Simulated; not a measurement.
# The cost of calculations on SnSiH2F

SnSiH2F has 5 atoms, and is taken here with a charge of +1 and with spin multiplicity 1. A run at the CCSD(T)/def2-TZVPP level (151 basis functions) finished in 1.9 min, on 1 thread of an AMD EPYC (Zen 3).

Neighbour distances: Sn–Si 2.57 Å, Si–F 1.61 Å, Si–H 1.48 to 1.66 Å. Single points, run with an electronic-structure code. Settings: core potential. Each one ran with 1 thread of an AMD EPYC (Zen 3).

| Method | Basis | Energy (hartree) | Correlation energy (hartree) | HOMO–LUMO gap (eV) | Wall time | Notes |
| --- | --- | --- | --- | --- | --- | --- |
| PBE0 | def2-TZVPD (157 functions) | −604.43218 | – | 3.17 | 14 s | also forces |
| CCSD(T) | def2-TZVPP (151 functions) | −603.40180 | −0.68403 | – | 1.9 min | 10 frozen orbitals |

No cost ratio is given, since the runs differ in settings.

The CCSD(T)/def2-TZVPP run was launched with `dft run input.yaml --threads 1 --pin off --max-ram 2610MiB --events-out events.jsonl --progress --plain --runs-dir runs`.

Times are wall-clock times, each measured once on a shared host, where other jobs can slow it. The program was a development build of December 2026, and later builds may differ in speed. Unless noted, its times include a search for a lower state from other starts. Results belong to these settings; their convergence is not shown here.
